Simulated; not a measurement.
The cost of calculations on AlN2H5

AlN2H5 has 8 atoms, and is taken here with a charge of +1 and with spin multiplicity 2. A run at the CCSD(T)/def2-TZVPP level (174 basis functions) finished in 39 s, on 4 threads of an Intel Xeon Platinum 8259CL (Cascade Lake).

Neighbour distances: Al–N 1.77 Å, Al–H 1.58 Å, N–H 1.01 Å. Single points, run with an electronic-structure code. Settings: unrestricted. Each run used 4 threads of an Intel Xeon Platinum 8259CL (Cascade Lake).

Method     Basis                       Energy (hartree)  Correlation energy (hartree)  Wall time  Notes
PBE-D4     def2-TZVPP (174 functions)  −354.47369        –                             3.1 s
r²SCAN-D4  def2-TZVPP (174 functions)  −354.65768        –                             4.8 s
B3LYP-D4   def2-TZVPP (174 functions)  −354.77645        –                             2.1 s
PBE0-D4    def2-TZVPP (174 functions)  −354.49495        –                             2.0 s
ωB97M-V    def2-TZVPP (174 functions)  −354.66081        –                             8.5 s
B2PLYP     def2-TZVPP (174 functions)  −354.53130        –                             9.0 s      7 frozen orbitals
MP2        def2-QZVPP (334 functions)  −354.06527        −0.49272                      27 s       7 frozen orbitals
CCSD(T)    def2-TZVPP (174 functions)  −354.07456        −0.51490                      39 s       7 frozen orbitals

No ratio to PBE-D4/def2-TZVPP is drawn for the higher levels, because of different settings or searches for a lower state. The T1 diagnostic reaches 0.065, so coupled cluster is less dependable here than usual.

The CCSD(T)/def2-TZVPP run was launched with:
    dft run in.yaml --threads 4 --pin off --events-out ev --progress --plain --max-ram 10444MiB

Each time is the wall time of a single run on a host shared with other jobs, which makes it rough. The times of the program are those of a development build of December 2026. Unless noted, its times include a search for a lower state from other starts. The results hold for the settings shown, and need not be converged.
